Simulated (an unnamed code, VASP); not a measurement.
# The cost of calculations on In2Se2

The system is a slab of composition In2Se2.

Cell: 4 atoms, edges of 4.037, 4.037 and 33.765 Å, angles of 90°, 90° and 120°. Single points with forces, stress and bands on a path, run with the unnamed code. Settings: no spin polarisation.

| Method | Basis | k mesh | Gap (eV) | Largest force (eV/Å) | Wall time | Hardware | Notes |
| --- | --- | --- | --- | --- | --- | --- | --- |
| PBE | PAW, 420 eV | 12×12×1 | 1.52 | 0.250 | 19 s | 2 threads, AMD EPYC 7R13 (Zen 3) | also fields on a grid |
| r²SCAN | PAW, 500 eV | 12×12×1 | 1.94 | 0.001 | 27 s | 2 threads, AMD EPYC 7R13 (Zen 3) |  |
| HF | PAW, 420 eV | 6×6×1 | 7.92 | 0.489 | 1.7 min | 1 × NVIDIA H100 + 2 threads, AMD EPYC 7R13 (Zen 3) |  |
| HSE06 | PAW, 420 eV | 6×6×1 | 2.30 | 0.066 | 96 s | 1 × NVIDIA H100 + 2 threads, AMD EPYC 7R13 (Zen 3) | also fields on a grid |
| PBE0 | PAW, 420 eV | 6×6×1 | 2.95 | 0.074 | 71 s | 1 × NVIDIA H100 + 2 threads, AMD EPYC 7R13 (Zen 3) |  |

No ratio to PBE is drawn for r²SCAN, HSE06 or PBE0, since the runs differ in hardware or settings. A busy host probably lengthened the run of HF.

Another structure of this composition: 4 atoms, edges of 4.000, 4.000 and 23.818 Å, angles of 90°, 90° and 120°. Single points, computed with VASP 6.6.1. Settings: a 6×6×1 k mesh; no spin polarisation.

| Method | Basis | Gap (eV) | Largest force (eV/Å) | Notes |
| --- | --- | --- | --- | --- |
| PBE | PAW (In_d, Se), 400 eV | 1.74 | 0.014 | also forces and stress |
| G₀W₀@PBE | PAW (In_d_GW, Se_GW), 500 eV | 3.16 | – | 79 bands; screening to 60 eV; PRECFOCK = Fast |

The 3.16 eV of G₀W₀@PBE is a quasiparticle gap; its starting point has 1.74 eV.

Another structure of this composition, at the start: 4 atoms, edges of 4.085, 4.085 and 33.765 Å, angles of 90°, 90° and 120°. Relaxations of the atoms and part of the cell, computed with the unnamed code. Settings: a 6×6×1 k mesh; no spin polarisation. Each one ran with one NVIDIA H100 GPU and 2 threads of an AMD EPYC 7R13 (Zen 3).

| Method | Basis | Gap (eV) | Wall time | Notes |
| --- | --- | --- | --- | --- |
| LDA | PAW, 420 eV | 1.66 | 34 s |  |
| r²SCAN | PAW, 500 eV | 1.95 | 39 s | also fields on a grid |

No cost ratio is given, since the runs differ in settings.

Starting cell: 4 atoms, edges of 4.037, 4.037 and 33.765 Å, angles of 90°, 90° and 120°. Relaxation of the atoms and part of the cell, computed with the unnamed code. Settings: plane waves to 420 eV with PAW; a 6×6×1 k mesh; no spin polarisation. HSE06 took 2.7 min on one NVIDIA H100 GPU and 2 threads of an AMD EPYC 7R13 (Zen 3). Result: gap 2.27 eV.

Each step of the G₀W₀@PBE run was launched with `mpirun -np 1 vasp_std > vasp.out`.

Times are wall-clock times, each measured once on a shared host, where other jobs can slow it. Other jobs may have used the GPU too. The unnamed code was a development build of December 2026, and later builds may differ in speed. Gaps lie between the cell's highest filled and lowest empty level on the k mesh. Results belong to these settings; their convergence is not shown here.
